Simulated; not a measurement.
# What PBE and CCSD(T) cost for CH3OSi

CH3OSi (SMILES OC=[SiH-]) has 6 atoms, and is taken here with a charge of −1 and with spin multiplicity 1. A run at the CCSD(T)/def2-TZVPPD level (176 basis functions) needed 23 s, on 2 threads of an Arm Neoverse V2. Every run below took under a minute.

Neighbour distances include: Si–C 1.77 Å, C–O 1.41 Å, Si–H 1.55 Å, O–H 0.96 Å. Single points, computed with an electronic-structure code. Settings: def2-TZVPPD (176 functions). Each one ran with 2 threads of an Arm Neoverse V2.
- PBE-D4: 1.4 s; energy −404.36090 hartree
- r²SCAN-D4: 2.6 s; energy −404.54313 hartree
- B3LYP-D4: 1.9 s; energy −404.66488 hartree
- PBE0-D4: 1.6 s; energy −404.38210 hartree, HOMO–LUMO gap 3.43 eV
- ωB97M-V: 6.0 s; energy −404.56681 hartree
- CCSD(T) (7 frozen orbitals): 23 s; energy −403.97145 hartree, correlation energy −0.59445 hartree

With matching settings and hardware, r²SCAN-D4 took about 1.9 times as long as PBE-D4, ωB97M-V about 4.5 times and CCSD(T) about 17 times. The highest filled level lies above zero in at least one run, where the extra charge is then held only by the finite basis.

The CCSD(T) run was launched with `dft run in.yaml --threads 2 --pin off --events-out ev --progress --plain --max-ram 4352MiB`.

Each time is the wall time of a single run on a shared host, where other jobs can slow it. The times of the program are those of a development build of December 2026. Unless noted, its times include a search for a lower state from other starts. The results hold for the settings shown, and need not be converged.
